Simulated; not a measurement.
The cost of calculations on CFGeO

CFGeO (SMILES F[C]1=[Ge][O]1) has 4 atoms, and is taken here as neutral and with spin multiplicity 2. A run at the r²SCAN-D4/def2-SVP level (74 basis functions) finished in 1.7 s, on 1 thread of an Intel Xeon 6975P-C (Granite Rapids). Every run below took under ten seconds.

Neighbour distances: Ge–O 2.12 Å, Ge–C 1.87 Å, C–F 1.33 Å, C–O 1.28 Å. Single points, run with an electronic-structure code. Settings: unrestricted. Hardware for each run: 1 thread of an Intel Xeon 6975P-C (Granite Rapids).

Method     Basis                    Energy (hartree)  Wall time  Notes
r²SCAN-D4  def2-SVP (74 functions)  −2289.58570       1.7 s      no search from other starts
HF         STO-3G (33 functions)    −2260.96000       0.34 s

No cost ratio is given, since the runs differ in settings. ⟨S²⟩ of the unrestricted determinant reaches 1.01, against 0.75 for a pure spin state.

The r²SCAN-D4/def2-SVP run was launched with:
    dft run input.yaml --threads 1 --pin off --max-ram 2610MiB --events-out events.jsonl --progress --plain --runs-dir runs

Times are wall-clock times, each measured once on a host shared with other jobs, which makes it rough. The program was a development build of December 2026, and later builds may differ in speed. Unless noted, its times include a search for a lower state from other starts. Results belong to these settings; their convergence is not shown here.
